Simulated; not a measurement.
The cost of calculations on SnI3

SnI3 has 4 atoms, and is taken here with a charge of −1 and with spin multiplicity 1. A run at the CCSD(T)/def2-SVPD level (137 basis functions) needed 55 s, on 4 threads of an Arm Neoverse V2, building on an earlier run.

Neighbour distances: Sn–I 2.87 to 2.88 Å. Single points, computed with an electronic-structure code. Settings: no search from other starts; core potential; started from an earlier run. Each one ran with 4 threads of an Arm Neoverse V2.

Method        Basis                       Energy (hartree)  Correlation energy (hartree)  HOMO–LUMO gap (eV)  Wall time  Notes
PBE-D4        def2-TZVPD (233 functions)  −1107.68058       –                             3.23                4.0 s      also forces
revPBE-D4     def2-TZVPD (233 functions)  −1107.88998       –                             3.25                3.4 s
B97M-V        def2-TZVPD (233 functions)  −1107.65293       –                             3.49                13 s
r²SCAN-D4     def2-TZVPD (233 functions)  −1108.14129       –                             3.65                7.0 s
HF            def2-TZVPD (233 functions)  −1103.60060       –                             8.01                6.5 s
CAM-B3LYP-D4  def2-TZVPD (233 functions)  −1107.70675       –                             6.47                7.5 s
PBE0-D4       def2-TZVPD (233 functions)  −1107.76309       –                             4.69                6.5 s
r²SCAN0-D4    def2-TZVPD (233 functions)  −1108.03802       –                             4.97                9.5 s
B2PLYP        def2-TZVPD (233 functions)  −1107.00085       –                             –                   11 s       16 frozen orbitals
MP2           def2-TZVPD (233 functions)  −1105.41268       −1.81206                      –                   7.5 s      16 frozen orbitals
RPA@PBE       def2-TZVPD (233 functions)  −1105.81491       −2.26398                      –                   12 s       16 frozen orbitals
CCSD(T)       def2-SVPD (137 functions)   −1104.09614       −0.52410                      –                   55 s       16 frozen orbitals

No ratio to PBE-D4/def2-TZVPD is drawn for the higher levels, since the runs differ in settings.

The CCSD(T)/def2-SVPD run was launched with:
    dft run in.yaml --threads 4 --pin off --events-out ev --progress --plain --max-ram 3916MiB

Times are wall-clock times, each measured once on a host shared with other jobs, which makes it rough. The times of the program are those of a development build of December 2026. The results hold for the settings shown, and need not be converged.
